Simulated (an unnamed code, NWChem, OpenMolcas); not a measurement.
# C2H6Cd: results and run times by method

C2H6Cd has 9 atoms, and is taken here with a charge of +1 and with spin multiplicity 2. A run at the CCSD(T)/def2-SVP level (89 basis functions) took 2.4 min in the unnamed code, on 1 thread of an Arm Neoverse V2.

Neighbour distances: Cd–C 2.11 Å, C–H 1.09 Å. Single points, run with the unnamed code. Settings: def2-SVP (89 functions); unrestricted; core potential. Each one ran with 1 thread of an Arm Neoverse V2.

| Method | Energy (hartree) | Correlation energy (hartree) | Wall time | Notes |
| --- | --- | --- | --- | --- |
| PBE | −247.02745 | – | 13 s |  |
| SVWN5 | −246.07626 | – | 6.6 s |  |
| r²SCAN | −247.14974 | – | 25 s |  |
| HF | −245.67393 | – | 4.8 s |  |
| B3LYP | −247.20469 | – | 14 s |  |
| CAM-B3LYP | −247.05119 | – | 18 s |  |
| PBE0 | −247.03440 | – | 13 s |  |
| B2PLYP | −246.85469 | – | 17 s | 2 frozen orbitals |
| MP2 | −246.32322 | −0.64929 | 4.5 s | 2 frozen orbitals |
| CCSD(T) | −246.36500 | −0.69108 | 2.4 min | 2 frozen orbitals |

No ratio to PBE is drawn for the higher levels, because of different settings or searches for a lower state. MP2 gives 94 % of the correlation energy of CCSD(T).

The geometry is the same as above. Single points, computed with OpenMolcas 26.06. Settings: def2-SVP (89 functions); unrestricted; core potential. Each run used 1 thread of an AMD EPYC 7R43 (Zen 3).

| Method | Energy (hartree) |
| --- | --- |
| PBE | −247.02745 |
| r²SCAN | −247.14980 |
| HF | −245.67393 |
| B3LYP | −247.20468 |

The geometry is the same as above. Single points, computed with NWChem 7.3.0. Settings: def2-SVP (89 functions); unrestricted; core potential. Each one ran with 1 thread of an Intel Xeon 6975P-C (Granite Rapids).

| Method | Energy (hartree) | Correlation energy (hartree) | Notes |
| --- | --- | --- | --- |
| PBE | −247.02745 | – |  |
| HF | −245.67393 | – |  |
| PBE0 | −247.03440 | – |  |
| MP2 | −246.32322 | −0.64929 | 2 frozen orbitals |

The CCSD(T) run was launched with `dft run job.yaml --threads 1 --pin off --max-ram 3480MiB --events-out events.jsonl --progress --plain --runs-dir runs`.

Times are wall-clock times, each measured once on a host shared with other jobs, which makes it rough. The times of the unnamed code are those of a development build of December 2026. Unless noted, its times include a search for a lower state from other starts. The results hold for the settings shown, and need not be converged.
